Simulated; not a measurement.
# How long does CCSD(T) take for Li2Al3?

Li2Al3 has 5 atoms, and is taken here as neutral and with spin multiplicity 2. A run at the CCSD(T)/def2-TZVPD level (163 basis functions) needed 68 s, on 2 threads of an Arm Neoverse V1, building on an earlier run.

Neighbour distances: Al–Al 2.47 to 2.95 Å, Li–Al 2.70 to 2.80 Å. Single points, run with an electronic-structure code. Settings: unrestricted; no search from other starts; started from an earlier run. Each one ran with 2 threads of an Arm Neoverse V1.

| Method | Basis | Energy (hartree) | Correlation energy (hartree) | Dipole (D) | Wall time | Notes |
| --- | --- | --- | --- | --- | --- | --- |
| PBE-D4 | def2-TZVP (139 functions) | −741.88266 | – | – | 6.0 s |  |
| r²SCAN-D4 | def2-TZVP (139 functions) | −742.22706 | – | 6.74 | 15 s | also forces |
| HF | def2-TZVP (139 functions) | −740.61913 | – | – | 5.5 s |  |
| B3LYP-D4 | def2-TZVP (139 functions) | −742.38834 | – | – | 9.5 s |  |
| PBE0-D4 | def2-TZVP (139 functions) | −741.94608 | – | – | 9.0 s |  |
| ωB97X-V | def2-TZVP (139 functions) | −742.15131 | – | – | 48 s |  |
| B2PLYP | def2-TZVP (139 functions) | −741.94035 | – | – | 12 s | 15 frozen orbitals |
| MP2 | def2-TZVP (139 functions) | −740.89276 | −0.27363 | – | 3.2 s | 15 frozen orbitals |
| RPA@PBE | def2-TZVP (139 functions) | −741.14825 | −0.57799 | – | 6.0 s | 15 frozen orbitals |
| CCSD(T) | def2-TZVPD (163 functions) | −740.96471 | −0.34458 | – | 68 s | 15 frozen orbitals |

No ratio to PBE-D4/def2-TZVP is drawn for the higher levels, because of different settings or a start from an earlier run. ⟨S²⟩ of the unrestricted determinant reaches 1.71, against 0.75 for a pure spin state. The T1 diagnostic reaches 0.089, so coupled cluster is less dependable here than usual.

The CCSD(T)/def2-TZVPD run was launched with `dft run in.yaml --threads 2 --pin off --events-out ev --progress --plain --max-ram 4352MiB`.

Each time is the wall time of a single run on a shared host, where other jobs can slow it. The times of the program are those of a development build of December 2026. The results hold for the settings shown, and need not be converged.
